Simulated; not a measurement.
# Timings for C5H5FN2: r²SCAN, CCSD(T) and more

C5H5FN2 (SMILES C=Cc1[nH]cnc1F) has 13 atoms, and is taken here as neutral and with spin multiplicity 1. A run at the CCSD(T)/def2-SVP level (137 basis functions) took 72 s, on 2 threads of an Arm Neoverse V1. Every run below took under five minutes.

Neighbour distances include: C–F 1.32 Å, C–N 1.32 to 1.39 Å, C–C 1.35 to 1.44 Å, N–H 1.01 Å. Single points, run with an electronic-structure code. Each one ran with 2 threads of an Arm Neoverse V1.

| Method | Basis | Energy (hartree) | Correlation energy (hartree) | HOMO–LUMO gap (eV) | Dipole (D) | Wall time | Notes |
| --- | --- | --- | --- | --- | --- | --- | --- |
| PBE0 | def2-SVPD (203 functions) | −402.14604 | – | 5.21 | 4.26 | 11 s | also forces |
| MP2 | def2-TZVPP (318 functions) | −402.14305 | −1.43420 | – | – | 19 s | 8 frozen orbitals |
| CCSD(T) | def2-SVP (137 functions) | −401.48741 | −1.24020 | – | – | 72 s | 8 frozen orbitals |

No ratio to PBE0/def2-SVPD is drawn for MP2/def2-TZVPP or CCSD(T)/def2-SVP, since the runs differ in settings.

Another geometry was used too. Neighbour distances include: C–F 1.33 Å, C–N 1.31 to 1.38 Å, C–C 1.33 to 1.44 Å, N–H 1.01 Å. Single point, run with an electronic-structure code. Settings: def2-SVP (137 functions); no search from other starts. r²SCAN-D4 took 1.8 s on 4 threads of an Arm Neoverse V1. Result: energy −402.34839 hartree.

The CCSD(T)/def2-SVP run was launched with `dft run input.yaml --threads 2 --pin off --max-ram 5220MiB --events-out events.jsonl --progress --plain --runs-dir runs`.

Times are wall-clock times, each measured once on a shared host, where other jobs can slow it. The program was a development build of December 2026, and later builds may differ in speed. Unless noted, its times include a search for a lower state from other starts. Results belong to these settings; their convergence is not shown here.
